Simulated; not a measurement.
# What PBE and CCSD(T) cost for Si2H2F

Si2H2F has 5 atoms, and is taken here as neutral and with spin multiplicity 2. A run at the CCSD(T)/def2-TZVPP level (143 basis functions) took 39 s, on 2 threads of an Arm Neoverse V2.

Neighbour distances: Si–Si 2.35 Å, Si–F 1.62 Å, Si–H 1.49 Å. Single points, run with an electronic-structure code. Settings: def2-TZVPP (143 functions); unrestricted. Hardware for each run: 2 threads of an Arm Neoverse V2.

| Method | Energy (hartree) | Correlation energy (hartree) | Wall time | Notes |
| --- | --- | --- | --- | --- |
| PBE-D4 | −679.67246 | – | 2.4 s |  |
| r²SCAN-D4 | −679.96366 | – | 6.5 s |  |
| B3LYP-D4 | −680.10950 | – | 3.1 s |  |
| PBE0-D4 | −679.72119 | – | 3.2 s |  |
| ωB97M-V | −679.98991 | – | 9.0 s |  |
| CCSD(T) | −679.01033 | −0.50379 | 39 s | 11 frozen orbitals |

No ratio to PBE-D4 is drawn for the higher levels, because of different settings or searches for a lower state.

The CCSD(T) run was launched with `dft run in.yaml --threads 2 --pin off --events-out ev --progress --plain --max-ram 4352MiB`.

Each time is the wall time of a single run on a host shared with other jobs, which makes it rough. The program was a development build of December 2026, and later builds may differ in speed. Unless noted, its times include a search for a lower state from other starts. Results belong to these settings; their convergence is not shown here.
